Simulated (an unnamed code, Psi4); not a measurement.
# How long does CCSD(T) take for MgNH3S?

MgNH3S has 6 atoms, and is taken here with a charge of +1 and with spin multiplicity 2. A run at the CCSD(T)/def2-QZVPP level (280 basis functions) needed 12 s in the unnamed code, on one NVIDIA H100 GPU and 2 threads of an AMD EPYC 7R13 (Zen 3).

Neighbour distances: Mg–S 2.29 Å, Mg–N 1.88 Å, S–H 1.34 Å, N–H 1.01 Å. Single points, computed with the unnamed code. Settings: unrestricted.

| Method | Basis | Energy (hartree) | Correlation energy (hartree) | Wall time | Hardware | Notes |
| --- | --- | --- | --- | --- | --- | --- |
| PBE-D4 | def2-TZVPP (147 functions) | −654.25786 | – | 5.0 s | 2 threads, AMD EPYC 7R13 (Zen 3) |  |
| r²SCAN-D4 | def2-TZVPP (147 functions) | −654.53385 | – | 9.6 s | 2 threads, AMD EPYC 7R13 (Zen 3) |  |
| B3LYP-D4 | def2-TZVPP (147 functions) | −654.65806 | – | 7.0 s | 2 threads, AMD EPYC 7R13 (Zen 3) |  |
| PBE0-D4 | def2-TZVPP (147 functions) | −654.30012 | – | 4.5 s | 2 threads, AMD EPYC 7R13 (Zen 3) |  |
| ωB97M-V | def2-TZVPP (147 functions) | −654.53783 | – | 27 s | 2 threads, AMD EPYC 7R13 (Zen 3) |  |
| B2PLYP | def2-TZVPP (147 functions) | −654.36389 | – | 7.5 s | 2 threads, AMD EPYC 7R13 (Zen 3) | 7 frozen orbitals |
| CCSD(T) | def2-TZVPP (147 functions) | −653.76198 | −0.59690 | 5.5 s | 1 × NVIDIA H100 + 2 threads, AMD EPYC 7R13 (Zen 3) | 7 frozen orbitals |
| CCSD(T) | def2-QZVPP (280 functions) | −653.85525 | −0.66696 | 12 s | 1 × NVIDIA H100 + 2 threads, AMD EPYC 7R13 (Zen 3) | 7 frozen orbitals |

No ratio to PBE-D4/def2-TZVPP is drawn for the higher levels, because of different hardware or settings or searches for a lower state.

The geometry is the same as above. Single points, run with Psi4 1.11. Settings: def2-TZVP (118 functions); unrestricted. Each one ran with 1 thread of an Intel Xeon 6975P-C (Granite Rapids).

| Method | Energy (hartree) | Correlation energy (hartree) | Notes |
| --- | --- | --- | --- |
| HF | −653.13186 | – | also forces |
| MP2 | −653.67697 | −0.54511 | 7 frozen orbitals |

The CCSD(T)/def2-QZVPP run was launched with `dft run in.yaml --threads 2 --pin off --events-out ev --progress --plain --max-ram 22528MiB --backend cuda --devices 0, --max-vram 18GiB`.

Times are wall-clock times, each measured once on a host shared with other jobs, which makes it rough. Other jobs may have used the GPU too. The times of the unnamed code are those of a development build of December 2026. Unless noted, its times include a search for a lower state from other starts. Results belong to these settings; their convergence is not shown here.
